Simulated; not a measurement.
# Timings for AlH2TeCl: PBE, CCSD(T) and more

AlH2TeCl has 5 atoms, and is taken here as neutral and with spin multiplicity 1. A run at the CCSD(T)/def2-TZVPP level (162 basis functions) took 30 s, on 2 threads of an Intel Xeon Platinum 8259CL (Cascade Lake).

Neighbour distances: Al–Te 2.64 Å, Te–H 1.66 Å, Cl–H 1.28 Å. No bond of normal length joins HCl and AlHTe, which come within 3.04 Å. Single points, run with an electronic-structure code. Settings: def2-TZVPP (162 functions); core potential. Each one ran with 2 threads of an Intel Xeon Platinum 8259CL (Cascade Lake).
- PBE-D4: 1.6 s; energy −971.56378 hartree
- r²SCAN-D4: 3.5 s; energy −971.93233 hartree
- B3LYP-D4: 2.4 s; energy −972.03000 hartree
- PBE0-D4: 2.6 s; energy −971.63913 hartree, HOMO–LUMO gap 4.30 eV
- ωB97M-V: 7.0 s; energy −971.82019 hartree
- CCSD(T) (14 frozen orbitals): 30 s; energy −970.38431 hartree, correlation energy −0.76560 hartree

With matching settings and hardware, r²SCAN-D4 took about 2.1 times as long as PBE-D4, ωB97M-V about 4.2 times and CCSD(T) about 18 times.

The CCSD(T) run was launched with `dft run in.yaml --threads 2 --pin off --events-out ev --progress --plain --max-ram 4352MiB`.

Times are wall-clock times, each measured once on a host shared with other jobs, which makes it rough. The program was a development build of December 2026, and later builds may differ in speed. Unless noted, its times include a search for a lower state from other starts. Results belong to these settings; their convergence is not shown here.
